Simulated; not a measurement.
# The cost of calculations on Ca4

Ca4 has 4 atoms, and is taken here as neutral and with spin multiplicity 3, which need not be its ground state. A run at the CCSD(T)/def2-TZVPP level (144 basis functions) finished in 2.2 min, on 4 threads of an Arm Neoverse V2, building on an earlier run. Every run below took under five minutes.

Neighbour distances: Ca–Ca 3.59 to 3.87 Å. Single points, run with an electronic-structure code. Settings: unrestricted; no search from other starts. Hardware for each run: 4 threads of an Arm Neoverse V2.

| Method | Basis | Energy (hartree) | Correlation energy (hartree) | Wall time | Notes |
| --- | --- | --- | --- | --- | --- |
| PBE | def2-TZVP (144 functions) | −2709.38293 | – | 4.2 s | started from an earlier run |
| revPBE | def2-TZVP (144 functions) | −2709.85578 | – | 4.5 s | started from an earlier run |
| B97M-V | def2-TZVP (144 functions) | −2709.57712 | – | 20 s | started from an earlier run |
| r²SCAN | def2-TZVP (144 functions) | −2710.10200 | – | 36 s | started from an earlier run |
| HF | def2-TZVP (144 functions) | −2706.97091 | – | 20 s | started from an earlier run |
| B3LYP | 6-31G (108 functions) | −2710.16893 | – | 6.0 s |  |
| HSE06 | def2-TZVP (144 functions) | −2709.52584 | – | 6.5 s | started from an earlier run |
| PBE0 | def2-TZVP (144 functions) | −2709.55770 | – | 7.0 s | started from an earlier run |
| PBE-QIDH | def2-TZVP (144 functions) | −2709.14683 | – | 12 s | 20 frozen orbitals; started from an earlier run |
| MP2 | def2-TZVP (144 functions) | −2707.77249 | −0.80158 | 15 s | 20 frozen orbitals; started from an earlier run |
| RPA@PBE | def2-TZVP (144 functions) | −2708.24105 | −1.34412 | 6.5 s | 20 frozen orbitals; started from an earlier run |
| CCSD(T) | def2-TZVPP (144 functions) | −2707.89056 | −0.91965 | 2.2 min | 20 frozen orbitals; started from an earlier run |

No ratio to PBE/def2-TZVP is drawn for the higher levels, because of different settings or a start from an earlier run. ⟨S²⟩ of the unrestricted determinant reaches 2.91, against 2.00 for a pure spin state. The T1 diagnostic reaches 0.060, so coupled cluster is less dependable here than usual.

The CCSD(T)/def2-TZVPP run was launched with `dft run in.yaml --threads 4 --pin off --events-out ev --progress --plain --max-ram 3916MiB`.

Each time is the wall time of a single run on a host shared with other jobs, which makes it rough. The times of the program are those of a development build of December 2026. Results belong to these settings; their convergence is not shown here.
